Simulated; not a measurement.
# What HF and r²SCAN cost for C3H3BBe

C3H3BBe (SMILES C=C=[C]1[Be][BH]1) has 8 atoms, and is taken here as neutral and with spin multiplicity 1. A run at the r²SCAN-D4/def2-SVP level (80 basis functions) finished in 2.6 s, on 2 threads of an Intel Xeon at 2.5 GHz (Skylake/Cascade Lake). Every run below took under ten seconds.

Neighbour distances include: C–C 1.28 to 1.32 Å, B–C 1.46 Å, Be–C 1.77 Å, Be–B 1.70 Å. Single points, computed with an electronic-structure code. Hardware for each run: 2 threads of an Intel Xeon at 2.5 GHz (Skylake/Cascade Lake).

| Method | Basis | Energy (hartree) | HOMO–LUMO gap (eV) | Wall time | Notes |
| --- | --- | --- | --- | --- | --- |
| r²SCAN-D4 | def2-SVP (80 functions) | −155.33202 | 1.85 | 2.6 s | no search from other starts |
| HF | STO-3G (28 functions) | −152.52785 | – | 0.54 s |  |

No ratio is drawn from the two times, since the runs differ in settings.

The r²SCAN-D4/def2-SVP run was launched with `dft run input.yaml --threads 2 --pin off --max-ram 4350MiB --events-out events.jsonl --progress --plain --runs-dir runs`.

Times are wall-clock times, each measured once on a shared host, where other jobs can slow it. The program was a development build of December 2026, and later builds may differ in speed. Unless noted, its times include a search for a lower state from other starts. The results hold for the settings shown, and need not be converged.
